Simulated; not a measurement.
How long does r²SCAN take for Cs8Pb8I21Br3?

The system is a periodic cell of composition Cs8Pb8I21Br3. A run at the r²SCAN level (40 atoms, 1×1×1 shifted k mesh) took 8.6 s, on one NVIDIA GB300 GPU and 8 threads of an Arm Neoverse V2.

Cell: 40 atoms, space group P1, edges of 12.222 Å, angles of 90°, 45.64 Å³ per atom. Single point with forces, populations and analysis of states, run with an electronic-structure code. Settings: plane waves to 500 eV with PAW; a 1×1×1 shifted k mesh; no spin polarisation; symmetry off. r²SCAN took 8.6 s on one NVIDIA GB300 GPU and 8 threads of an Arm Neoverse V2. Result: gap 3.11 eV, largest force 0.054 eV/Å.

Starting cell: 40 atoms, space group P1, edges of 12.421 Å, angles of 90°, 47.91 Å³ per atom. Relaxation of the atoms and part of the cell, run with an electronic-structure code. Further output: populations. Settings: plane waves to 420 eV with PAW; a 1×1×1 shifted k mesh; no spin polarisation; symmetry off. PBEsol took 42 s on one NVIDIA GB300 GPU and 8 threads of an Arm Neoverse V2. Result: relaxed volume 45.64 Å³/atom, gap 2.72 eV.

The r²SCAN run was launched with:
    dft run in.yaml --threads 8 --pin off --max-ram 118750MiB --runs-dir r --events-out ev --progress --plain --backend cuda --devices 0,

Times are wall-clock times, each measured once on a host shared with other jobs, which makes it rough. Other jobs may have used the GPU too. The times of the program are those of a development build of December 2026. Gaps are read on the k mesh, which can miss the band edges. Results belong to these settings; their convergence is not shown here.
